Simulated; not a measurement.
# CH3OZn at 6 levels of theory: results, times and hardware

CH3OZn (SMILES [CH3][Zn][O-]) has 6 atoms, and is taken here with a charge of −1 and with spin multiplicity 1. A run at the CCSD(T)/def2-TZVPPD level (195 basis functions) finished in 40 s, on 2 threads of an Arm Neoverse V1. Every run below took under a minute.

Neighbour distances: Zn–O 1.71 Å, Zn–C 1.97 Å, C–H 1.10 Å. Single points, run with an electronic-structure code. Settings: def2-TZVPPD (195 functions). Each run used 2 threads of an Arm Neoverse V1.
- PBE-D4: 3.4 s; energy −1894.19594 hartree
- r²SCAN-D4: 6.5 s; energy −1894.51215 hartree
- B3LYP-D4: 4.0 s; energy −1894.64825 hartree
- PBE0-D4: 5.5 s; energy −1894.20106 hartree, HOMO–LUMO gap 3.56 eV
- ωB97M-V: 17 s; energy −1894.43609 hartree
- CCSD(T) (11 frozen orbitals): 40 s; energy −1893.24789 hartree, correlation energy −0.98037 hartree

At the same numerical settings on the same kind of machine, r²SCAN-D4 took about 1.9 times as long as PBE-D4, ωB97M-V about 4.9 times and CCSD(T) about 12 times.

The CCSD(T) run was launched with `dft run in.yaml --threads 2 --pin off --events-out ev --progress --plain --max-ram 4352MiB`.

Each time is the wall time of a single run on a shared host, where other jobs can slow it. The program was a development build of December 2026, and later builds may differ in speed. Unless noted, its times include a search for a lower state from other starts. The results hold for the settings shown, and need not be converged.
